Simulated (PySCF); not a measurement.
# CH3B2F3O2: results and run times by method

CH3B2F3O2 (SMILES BOBOC(F)(F)F) has 11 atoms, and is taken here as neutral and with spin multiplicity 1. An NMR calculation at the B3LYP/pcSseg-1 level (151 basis functions) finished in 18 s in PySCF, on 1 thread of an Arm Neoverse N1.

Neighbour distances: C–F 1.32 to 1.33 Å, C–O 1.34 Å, B–O 1.33 to 1.38 Å, B–H 1.20 to 1.21 Å. NMR calculations, run with PySCF 2.14.0 (with in-house routines). Settings: pcSseg-1 (151 functions); density fitting. Each one ran with 1 thread of an Arm Neoverse N1.

| Method | Mean C shielding (ppm) | Mean H shielding (ppm) | HOMO–LUMO gap (eV) | Wall time |
| --- | --- | --- | --- | --- |
| BP86 | 47.6 | 25.89 | 5.57 | 26 s |
| PBE | 48.0 | 25.79 | 5.48 | 27 s |
| B3LYP | 50.1 | 26.20 | 7.52 | 18 s |
| CAM-B3LYP | 53.4 | 26.13 | 10.53 | 25 s |
| PBE0 | 57.5 | 26.00 | 7.97 | 19 s |

With matching settings and hardware, PBE0 took about 0.70 times as long as PBE. A ratio under one can come from fewer iterations or a quieter host.

Each time is the wall time of a single run on a host shared with other jobs, which makes it rough. The results hold for the settings shown, and need not be converged.
